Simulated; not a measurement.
# What PBE and RPA@PBE cost for Si7O6

Si7O6 has 13 atoms, and is taken here with a charge of +1 and with spin multiplicity 2. A run at the RPA@PBE/def2-SVP level (210 basis functions) took 28 s, on 4 threads of an Arm Neoverse N1, building on an earlier run.

Neighbour distances: Si–Si 2.40 to 2.57 Å, Si–O 1.63 to 1.74 Å. Single points, computed with an electronic-structure code. Settings: unrestricted; no search from other starts. Each run used 4 threads of an Arm Neoverse N1.

| Method | Basis | Energy (hartree) | Correlation energy (hartree) | Wall time | Notes |
| --- | --- | --- | --- | --- | --- |
| PBE-D4 | def2-SVP (210 functions) | −2475.46417 | – | 17 s | started from an earlier run |
| B97M-V | def2-SVP (210 functions) | −2476.22716 | – | 78 s | started from an earlier run |
| r²SCAN-D4 | def2-SVP (210 functions) | −2476.51043 | – | 42 s | started from an earlier run |
| HF | 6-31G (145 functions) | −2471.28036 | – | 15 s |  |
| B3LYP-D4 | 6-31G (145 functions) | −2477.55723 | – | 24 s |  |
| PBE0-D4 | def2-SVP (210 functions) | −2475.59773 | – | 44 s | started from an earlier run |
| MP2 | def2-SVP (210 functions) | −2472.39374 | −1.60271 | 53 s | 41 frozen orbitals; started from an earlier run |
| RPA@PBE | def2-SVP (210 functions) | −2473.14939 | −2.53739 | 28 s | 41 frozen orbitals; started from an earlier run |

At the same numerical settings on the same kind of machine, B3LYP-D4/6-31G took about 1.6 times as long as HF/6-31G. No ratio to HF/6-31G is drawn for PBE0-D4/def2-SVP, MP2/def2-SVP or RPA@PBE/def2-SVP, since the runs differ in settings. ⟨S²⟩ of the unrestricted determinant reaches 1.28, against 0.75 for a pure spin state.

The RPA@PBE/def2-SVP run was launched with `dft run in.yaml --threads 4 --pin off --events-out ev --progress --plain --max-ram 6963MiB`.

Each time is the wall time of a single run on a shared host, where other jobs can slow it. The program was a development build of December 2026, and later builds may differ in speed. The results hold for the settings shown, and need not be converged.
